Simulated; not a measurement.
# C4H6Br2 at 3 levels of theory: results, times and hardware

C4H6Br2 (SMILES BrC1CCC1Br) has 12 atoms, and is taken here as neutral and with spin multiplicity 1. A run at the CCSD(T)/def2-SVP level (150 basis functions) finished in 69 s, on 2 threads of an Arm Neoverse V2. Every run below took under five minutes.

Neighbour distances: C–Br 1.92 to 1.94 Å, C–C 1.53 to 1.54 Å, C–H 1.10 Å. Single points, computed with an electronic-structure code. Each run used 2 threads of an Arm Neoverse V2.

| Method | Basis | Energy (hartree) | Correlation energy (hartree) | Wall time | Notes |
| --- | --- | --- | --- | --- | --- |
| MP2 | def2-TZVPP (304 functions) | −5301.05322 | −1.23242 | 14 s | 22 frozen orbitals |
| CCSD(T) | def2-SVP (150 functions) | −5300.11139 | −1.09195 | 69 s | 22 frozen orbitals |

No cost ratio is given, since the runs differ in settings.

Another geometry was used too. Neighbour distances: C–Br 1.95 Å, C–C 1.53 to 1.54 Å, C–H 1.09 Å. Single point, run with an electronic-structure code. Settings: def2-SVP (150 functions); no search from other starts. r²SCAN-D4 took 3.6 s on 2 threads of an Arm Neoverse V2. Result: energy −5303.47509 hartree, HOMO–LUMO gap 5.04 eV.

The CCSD(T)/def2-SVP run was launched with `dft run input.yaml --threads 2 --pin off --max-ram 5220MiB --events-out events.jsonl --progress --plain --runs-dir runs`.

Times are wall-clock times, each measured once on a shared host, where other jobs can slow it. The program was a development build of December 2026, and later builds may differ in speed. Unless noted, its times include a search for a lower state from other starts. The results hold for the settings shown, and need not be converged.
